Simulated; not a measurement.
# How long does CCSD(T) take for C4H7B3?

C4H7B3 (SMILES BC1=CC(B)=CB1) has 14 atoms, and is taken here as neutral and with spin multiplicity 1. A run at the CCSD(T)/def2-SVP level (133 basis functions) needed 24 s, on 2 threads of an Intel Xeon Platinum 8259CL (Cascade Lake). Every run below took under a minute.

Neighbour distances: C–C 1.37 to 1.51 Å, B–C 1.53 to 1.61 Å, C–H 1.10 Å, B–H 1.21 Å. Single points, run with an electronic-structure code. Hardware for each run: 2 threads of an Intel Xeon Platinum 8259CL (Cascade Lake).
- MP2 (def2-TZVPP, 315 functions; 7 frozen orbitals): 16 s; energy −230.50058 hartree, correlation energy −0.90009 hartree
- CCSD(T) (def2-SVP, 133 functions; 7 frozen orbitals): 24 s; energy −230.19744 hartree, correlation energy −0.84376 hartree

No ratio is drawn from the two times, since the runs differ in settings.

Another geometry was used too. Neighbour distances: C–C 1.36 to 1.49 Å, B–C 1.54 to 1.58 Å, C–H 1.08 Å, B–H 1.16 to 1.17 Å. Single point, computed with an electronic-structure code. Settings: def2-SVP (133 functions); no search from other starts. r²SCAN-D4 took 2.6 s on 2 threads of an Intel Xeon Platinum 8259CL (Cascade Lake). Result: energy −230.75188 hartree, HOMO–LUMO gap 1.93 eV.

The CCSD(T)/def2-SVP run was launched with `dft run input.yaml --threads 2 --pin off --max-ram 5220MiB --events-out events.jsonl --progress --plain --runs-dir runs`.

Each time is the wall time of a single run on a host shared with other jobs, which makes it rough. The times of the program are those of a development build of December 2026. Unless noted, its times include a search for a lower state from other starts. Results belong to these settings; their convergence is not shown here.
